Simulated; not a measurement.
# What r²SCAN and CCSD(T) cost for C3H8BBr

C3H8BBr (SMILES BCC(C)Br) has 13 atoms, and is taken here as neutral and with spin multiplicity 1. A run at the CCSD(T)/def2-SVP level (128 basis functions) needed 61 s, on 2 threads of an AMD EPYC (Zen 3). Every run below took under five minutes.

Neighbour distances include: C–Br 2.00 Å, C–C 1.51 to 1.52 Å, B–C 1.56 Å, C–H 1.10 to 1.11 Å. Single points, run with an electronic-structure code. Hardware for each run: 2 threads of an AMD EPYC (Zen 3).
- MP2 (def2-TZVPP, 284 functions; 13 frozen orbitals): 23 s; energy −2716.30318 hartree, correlation energy −0.90404 hartree
- CCSD(T) (def2-SVP, 128 functions; 13 frozen orbitals): 61 s; energy −2715.75223 hartree, correlation energy −0.82405 hartree

No ratio is drawn from the two times, since the runs differ in settings.

Another geometry was used too. Neighbour distances include: C–Br 1.98 Å, C–C 1.52 Å, B–C 1.57 Å, C–H 1.09 to 1.10 Å. Single point, computed with an electronic-structure code. Settings: def2-SVP (128 functions); no search from other starts. r²SCAN-D4 took 6.0 s on 2 threads of an AMD EPYC (Zen 3). Result: energy −2717.59733 hartree, HOMO–LUMO gap 4.67 eV.

The CCSD(T)/def2-SVP run was launched with `dft run input.yaml --threads 2 --pin off --max-ram 5220MiB --events-out events.jsonl --progress --plain --runs-dir runs`.

Each time is the wall time of a single run on a host shared with other jobs, which makes it rough. The times of the program are those of a development build of December 2026. Unless noted, its times include a search for a lower state from other starts. Results belong to these settings; their convergence is not shown here.
